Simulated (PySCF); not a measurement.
The cost of calculations on C7H15O

C7H15O (SMILES CCCC([O-])CCC) has 23 atoms, and is taken here with a charge of −1 and with spin multiplicity 1. An NMR calculation at the PBE0/pcSseg-1 level (211 basis functions) needed 33 s in PySCF, on 1 thread of an Arm Neoverse V1. Every run below took under a minute.

Neighbour distances: C–O 1.33 Å, C–C 1.52 to 1.55 Å, C–H 1.10 to 1.15 Å. NMR calculation, run with PySCF 2.14.0 (with in-house routines). Settings: pcSseg-1 (211 functions); density fitting. PBE0 took 33 s on 1 thread of an Arm Neoverse V1. Result: mean C shielding 143.7 ppm, mean H shielding 30.06 ppm, HOMO–LUMO gap 4.88 eV.

The geometry is the same as above. Single point, computed with PySCF 2.14.0 (with in-house routines). Settings: ma-def2-SVP (219 functions); density fitting; continuum solvent, dichloromethane. ωB97X-D3(BJ) took 19 s on 1 thread of an Arm Neoverse V1. Result: energy −351.03308 hartree, HOMO–LUMO gap 9.15 eV.

Each time is the wall time of a single run on a host shared with other jobs, which makes it rough. The results hold for the settings shown, and need not be converged.
